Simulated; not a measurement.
# The cost of calculations on Na2Zn46O48

The system is a supercell of composition Na2Zn46O48. A run at the HSE06 level (96 atoms, 1×1×1 shifted k mesh) took 41 s, on one NVIDIA GB200 GPU and 8 threads of an Arm Neoverse V2. Every run below took under a minute.

Cell: 96 atoms, edges of 9.690, 11.189 and 10.429 Å, angles of 90°, 11.78 Å³ per atom. Single point with forces, populations and analysis of states, computed with an electronic-structure code. Settings: plane waves to 420 eV with PAW; a 1×1×1 shifted k mesh; no spin polarisation; symmetry off. HSE06 took 41 s on one NVIDIA GB200 GPU and 8 threads of an Arm Neoverse V2. Result: gap 0.27 eV, largest force 0.080 eV/Å.

At one k point in this cell, the results of HSE06 may be off.

Starting cell: 96 atoms, edges of 9.690, 11.189 and 10.429 Å, angles of 90°, 11.78 Å³ per atom. Its atoms' positions may differ from those above. Relaxation of the atoms, run with an electronic-structure code. Further output: populations. Settings: plane waves to 420 eV with PAW; a 1×1×1 shifted k mesh; no spin polarisation; symmetry off. PBEsol took 6.5 s on one NVIDIA GB200 GPU and 8 threads of an Arm Neoverse V2. Result: gap 0.04 eV.

The HSE06 run was launched with `dft run in.yaml --threads 8 --pin off --max-ram 118750MiB --runs-dir r --events-out ev --progress --plain --backend cuda --devices 0, --max-vram 170GiB`.

Times are wall-clock times, each measured once on a host shared with other jobs, which makes it rough. Other jobs may have used the GPU too. The times of the program are those of a development build of December 2026. Gaps lie between the cell's highest filled and lowest empty level on the k mesh. Results belong to these settings; their convergence is not shown here.
